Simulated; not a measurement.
# What HF and r²SCAN cost for GaGePH6

GaGePH6 has 9 atoms, and is taken here as neutral and with spin multiplicity 1. A run at the r²SCAN-D4/def2-SVP level (112 basis functions) needed 2.6 s, on 2 threads of an Arm Neoverse V2. Every run below took under ten seconds.

Neighbour distances include: Ga–Ge 2.75 Å, Ga–P 2.33 Å, Ge–H 1.62 to 1.80 Å, Ga–H 1.58 to 1.83 Å. Single points, run with an electronic-structure code. Each one ran with 2 threads of an Arm Neoverse V2.

| Method | Basis | Energy (hartree) | HOMO–LUMO gap (eV) | Wall time | Notes |
| --- | --- | --- | --- | --- | --- |
| r²SCAN-D4 | def2-SVP (112 functions) | −4346.13134 | 3.74 | 2.6 s | no search from other starts |
| HF | STO-3G (51 functions) | −4292.93935 | – | 0.36 s |  |

No ratio is drawn from the two times, since the runs differ in settings.

The r²SCAN-D4/def2-SVP run was launched with `dft run input.yaml --threads 2 --pin off --max-ram 4350MiB --events-out events.jsonl --progress --plain --runs-dir runs`.

Times are wall-clock times, each measured once on a host shared with other jobs, which makes it rough. The times of the program are those of a development build of December 2026. Unless noted, its times include a search for a lower state from other starts. Results belong to these settings; their convergence is not shown here.
